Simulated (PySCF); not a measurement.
# What WP04 and B3LYP cost for C5H8O2

C5H8O2 (SMILES COC1=COCC1) has 15 atoms, and is taken here as neutral and with spin multiplicity 1. A run at the B3LYP/def2-TZVP level (265 basis functions) took 51 s in PySCF, on 1 thread of an Intel Xeon at 2.5 GHz.

Neighbour distances: C–O 1.34 to 1.43 Å, C–C 1.34 to 1.53 Å, C–H 1.09 to 1.11 Å. NMR calculation with field gradients, run with PySCF 2.14.0 (with in-house routines). Settings: pcSseg-1 (159 functions); density fitting; continuum solvent, chloroform. WP04 took 51 s on 1 thread of an Intel Xeon at 2.5 GHz. Result: mean C shielding 83.9 ppm, mean H shielding 27.90 ppm, HOMO–LUMO gap 5.81 eV.

The geometry is the same as above. Single point, run with PySCF 2.14.0 (with in-house routines). Settings: def2-TZVP (265 functions); density fitting; continuum solvent, chloroform. B3LYP took 51 s on 1 thread of an Intel Xeon at 2.5 GHz. Result: energy −345.88537 hartree, HOMO–LUMO gap 6.24 eV, dipole 1.13 D.

Each time is the wall time of a single run on a host shared with other jobs, which makes it rough. Results belong to these settings; their convergence is not shown here.
